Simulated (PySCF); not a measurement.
# How long does G₀W₀@PBE0 take for CCl2GaN?

The system is CCl2GaN in a periodic box. A run at the G₀W₀@PBE0 level (5 atoms, 1×1×1 k mesh) finished in 29 s in PySCF, on 2 threads of an Intel Xeon at 2.7 GHz, building on an earlier run. Every run below took under a minute.

Cell: 5 atoms, edges of 12.000, 13.000 and 13.000 Å, angles of 90°. Single points, computed with PySCF 2.14.0. Settings: Gaussian basis def2-svp (all-electron); a 1×1×1 k mesh; no spin polarisation; integrals read from an earlier run. Each run used 2 threads of an Intel Xeon at 2.7 GHz.
- RPA@PBE (21 frozen bands; time includes a second solve with a finite-size correction): 51 s; correlation energy −5.926 eV/atom
- G₀W₀@PBE0 (21 frozen bands): 29 s; gap 11.10 eV

No ratio is drawn from the two times, because of a start from an earlier run. The 11.10 eV of G₀W₀@PBE0 is a quasiparticle gap; its starting point has 7.23 eV.

The G₀W₀@PBE0 run was launched with `OMP_NUM_THREADS=2 python -u run.py > log`.

Each time is the wall time of a single run on a host shared with other jobs, which makes it rough. Gaps lie between the cell's highest filled and lowest empty level on the k mesh. Results belong to these settings; their convergence is not shown here.
